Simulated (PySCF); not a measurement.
# C3H3CeN4S3: results and run times by method

C3H3CeN4S3 has 14 atoms, and is taken here as neutral and with spin multiplicity 1. A run at the TPSSh level (200 basis functions) needed 1.8 min in PySCF, on 4 threads of an Intel Xeon at 2.5 GHz (Skylake/Cascade Lake), building on an earlier run. Every run below took under five minutes.

Neighbour distances: Ce–N 2.33 to 2.64 Å, C–S 1.58 Å, C–N 1.20 Å, N–H 1.02 Å. Single points with forces, computed with PySCF 2.14.0. Settings: Ce lcecp-1-SVP with ECP47, N def2-SVP, C def2-SVP, S def2-SVP, H def2-SVP (200 functions); density fitting; one f electron in the core, outside the multiplicity; started from an earlier run. Each one ran with 4 threads of an Intel Xeon at 2.5 GHz (Skylake/Cascade Lake).

| Method | Energy (hartree) | HOMO–LUMO gap (eV) | Dipole (D) | Wall time |
| --- | --- | --- | --- | --- |
| revPBE | −1561.28899 | 3.39 | 5.61 | 62 s |
| TPSSh | −1561.61058 | 4.23 | 5.66 | 1.8 min |

No cost ratio is given, because of a start from an earlier run.

The TPSSh run was launched with `OMP_NUM_THREADS=4 python run.py`.

Each time is the wall time of a single run on a shared host, where other jobs can slow it. Results belong to these settings; their convergence is not shown here.
